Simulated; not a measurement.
# The cost of calculations on CH5AlO2Si

CH5AlO2Si (SMILES O[SiH2][Al]1[CH2][O]1) has 10 atoms, and is taken here as neutral and with spin multiplicity 1. A run at the CCSD(T)/def2-TZVPP level (247 basis functions) took 88 s, on 4 threads of an Arm Neoverse V2. Every run below took under five minutes.

Neighbour distances include: Al–Si 2.46 Å, Si–O 1.65 Å, Al–O 1.72 Å, Al–C 1.89 Å. Single points, run with an electronic-structure code. Each run used 4 threads of an Arm Neoverse V2.

| Method | Basis | Energy (hartree) | Correlation energy (hartree) | HOMO–LUMO gap (eV) | Dipole (D) | Wall time | Notes |
| --- | --- | --- | --- | --- | --- | --- | --- |
| LDA | def2-TZVPP (247 functions) | −719.93602 | – | 2.79 | – | 1.1 s |  |
| revPBE-D4 | def2-TZVPP (247 functions) | −723.44484 | – | 2.85 | – | 1.7 s |  |
| B97M-V | def2-TZVPP (247 functions) | −723.41810 | – | 3.09 | – | 7.0 s |  |
| r²SCAN-D4 | def2-TZVPP (247 functions) | −723.44926 | – | 3.21 | 1.72 | 3.8 s | also forces |
| HSE06-D4 | def2-TZVPP (247 functions) | −723.13462 | – | 3.93 | – | 2.6 s |  |
| PBE0-D4 | def2-TZVPP (247 functions) | −723.15644 | – | 4.69 | – | 2.5 s |  |
| r²SCANh-D4 | def2-TZVPP (247 functions) | −723.43277 | – | 3.90 | – | 4.1 s |  |
| B2PLYP | def2-TZVPP (247 functions) | −723.22829 | – | – | – | 4.1 s | 13 frozen orbitals |
| MP2 | def2-QZVPP (461 functions) | −722.39173 | −0.90345 | – | – | 14 s | 13 frozen orbitals |
| RPA@PBE | def2-TZVPP (247 functions) | −722.76561 | −1.37301 | – | – | 4.8 s | 13 frozen orbitals |
| CCSD(T) | def2-TZVPP (247 functions) | −722.37012 | −0.90746 | – | – | 88 s | 13 frozen orbitals |

At the same numerical settings on the same kind of machine, B2PLYP/def2-TZVPP took about 3.7 times as long as LDA/def2-TZVPP, RPA@PBE/def2-TZVPP about 4.4 times and CCSD(T)/def2-TZVPP about 80 times. No ratio to LDA/def2-TZVPP is drawn for r²SCAN-D4/def2-TZVPP or MP2/def2-QZVPP, since the runs differ in settings.

The CCSD(T)/def2-TZVPP run was launched with `dft run in.yaml --threads 4 --pin off --events-out ev --progress --plain --max-ram 10444MiB`.

Each time is the wall time of a single run on a shared host, where other jobs can slow it. The times of the program are those of a development build of December 2026. Unless noted, its times include a search for a lower state from other starts. The results hold for the settings shown, and need not be converged.
